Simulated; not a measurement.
# The cost of calculations on CH3AlF

CH3AlF has 6 atoms, and is taken here with a charge of +1 and with spin multiplicity 1. A run at the CCSD(T)/def2-TZVPP level (146 basis functions) took 37 s, on 1 thread of an AMD EPYC (Zen 3).

Neighbour distances: Al–F 1.99 Å, C–F 1.46 Å, C–H 1.09 Å. Single points, computed with an electronic-structure code. Hardware for each run: 1 thread of an AMD EPYC (Zen 3).

| Method | Basis | Energy (hartree) | Correlation energy (hartree) | HOMO–LUMO gap (eV) | Wall time | Notes |
| --- | --- | --- | --- | --- | --- | --- |
| PBE0 | def2-TZVPD (147 functions) | −381.71730 | – | 6.64 | 9.0 s | also forces |
| CCSD(T) | def2-TZVPP (146 functions) | −381.30787 | −0.50612 | – | 37 s | 7 frozen orbitals |

No cost ratio is given, since the runs differ in settings.

Another geometry was used too. Neighbour distances: Al–F 1.80 Å, C–F 1.46 Å, C–H 1.09 Å. Single point, run with an electronic-structure code. Settings: def2-SVP (61 functions); no search from other starts. r²SCAN-D4 took 2.9 s on 1 thread of an AMD EPYC (Zen 3). Result: energy −381.61939 hartree.

The CCSD(T)/def2-TZVPP run was launched with `dft run input.yaml --threads 1 --pin off --max-ram 2610MiB --events-out events.jsonl --progress --plain --runs-dir runs`.

Each time is the wall time of a single run on a host shared with other jobs, which makes it rough. The times of the program are those of a development build of December 2026. Unless noted, its times include a search for a lower state from other starts. The results hold for the settings shown, and need not be converged.
